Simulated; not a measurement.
# C2H5F3NNb at 8 levels of theory: results, times and hardware

C2H5F3NNb has 12 atoms, and is taken here as neutral and with spin multiplicity 3, which need not be its ground state. A run at the CCSD(T)/def2-SVP level (140 basis functions) needed 3.4 min, on 4 threads of an Arm Neoverse V2, building on an earlier run.

Neighbour distances include: Nb–F 1.88 to 1.90 Å, Nb–N 1.95 Å, C–N 1.40 Å, C–C 1.53 Å. Single points, run with an electronic-structure code. Settings: unrestricted; no search from other starts. Hardware for each run: 4 threads of an Arm Neoverse V2.

| Method | Basis | Energy (hartree) | Correlation energy (hartree) | Wall time | Notes |
| --- | --- | --- | --- | --- | --- |
| PBE-D4 | def2-TZVP (256 functions) | −490.40237 | – | 4.9 s | core potential; started from an earlier run |
| r²SCAN-D4 | def2-TZVP (256 functions) | −490.65987 | – | 12 s | core potential; started from an earlier run |
| HF | STO-3G (62 functions) | −4141.76861 | – | 0.70 s |  |
| PBE0-D4 | def2-TZVP (256 functions) | −490.36094 | – | 18 s | core potential; started from an earlier run |
| ωB97M-V | def2-TZVP (256 functions) | −490.58359 | – | 62 s | core potential; started from an earlier run |
| B2PLYP | def2-TZVP (256 functions) | −490.43155 | – | 15 s | 6 frozen orbitals; core potential; started from an earlier run |
| MP2 | def2-TZVP (256 functions) | −489.74831 | −1.62016 | 8.5 s | 6 frozen orbitals; core potential; started from an earlier run |
| CCSD(T) | def2-SVP (140 functions) | −488.93153 | −1.34136 | 3.4 min | 6 frozen orbitals; core potential; started from an earlier run |

No ratio to PBE-D4/def2-TZVP is drawn for the higher levels, because of different settings or a start from an earlier run.

The CCSD(T)/def2-SVP run was launched with `dft run in.yaml --threads 4 --pin off --events-out ev --progress --plain --max-ram 8704MiB`.

Times are wall-clock times, each measured once on a host shared with other jobs, which makes it rough. The times of the program are those of a development build of December 2026. Results belong to these settings; their convergence is not shown here.
